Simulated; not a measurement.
# C3H9HoO3 at 4 levels of theory: results, times and hardware

C3H9HoO3 has 16 atoms, and is taken here as neutral and with spin multiplicity 5, which need not be its ground state. A run at the MP2/def2-TZVP level (333 basis functions) finished in 3.9 min, on 4 threads of an Intel Xeon at 2.5 GHz, building on an earlier run. Every run below took under ten minutes.

Neighbour distances: Ho–O 2.01 Å, C–O 1.38 Å, C–H 1.11 Å. Single points, computed with an electronic-structure code. Settings: def2-TZVP (333 functions); unrestricted; no search from other starts; core potential; started from an earlier run. Each run used 4 threads of an Intel Xeon at 2.5 GHz.
- PBE-D4: 68 s; energy −1293.78614 hartree
- r²SCAN-D4: 3.7 min; energy −1293.61011 hartree
- PBE0-D4 (also forces): 7.0 min; energy −1293.59539 hartree, dipole 2.03 D
- MP2 (10 frozen orbitals): 3.9 min; energy −1291.71315 hartree, correlation energy −2.37095 hartree

No ratio to PBE-D4 is drawn for r²SCAN-D4, PBE0-D4 or MP2, because of different settings or a start from an earlier run.

The MP2 run was launched with `dft run in.yaml --threads 4 --pin off --events-out ev --progress --plain --max-ram 6963MiB`.

Each time is the wall time of a single run on a shared host, where other jobs can slow it. The times of the program are those of a development build of December 2026. Results belong to these settings; their convergence is not shown here.
